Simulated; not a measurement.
What PBE and r²SCAN cost for Si3C4

The system is a crystal of composition Si3C4. A run at the r²SCAN level (7 atoms, 12×12×12 k mesh) took 41 s, on 1 thread of an Intel Xeon Platinum 8259CL (Cascade Lake).

Starting cell: 7 atoms, space group R-3m, edges of 9.163 Å, angles of 19.5°, 10.67 Å³ per atom. Relaxation of cell and atoms, run with an electronic-structure code. Settings: plane waves to 420 eV with PAW; a 12×12×12 k mesh; no spin polarisation. PBE took 91 s on 1 thread of an Intel Xeon Platinum 8259CL (Cascade Lake). Result: relaxed volume 10.65 Å³/atom, no gap.

Another cell: 7 atoms, space group R-3m, edges of 9.191 Å, angles of 19.4°, 10.65 Å³ per atom. Single point with forces and stress, run with an electronic-structure code. Settings: plane waves to 500 eV with PAW; a 12×12×12 k mesh; no spin polarisation. r²SCAN took 41 s on 1 thread of an Intel Xeon Platinum 8259CL (Cascade Lake). Result: no gap, pressure −3.0 GPa, largest force 0.141 eV/Å.

The r²SCAN run was launched with:
    dft run input.yaml --threads 1 --pin off --max-ram 2560MiB --backend cpu --events-out ev --progress --plain --runs-dir out

Each time is the wall time of a single run on a shared host, where other jobs can slow it. The times of the program are those of a development build of December 2026. Results belong to these settings; their convergence is not shown here.
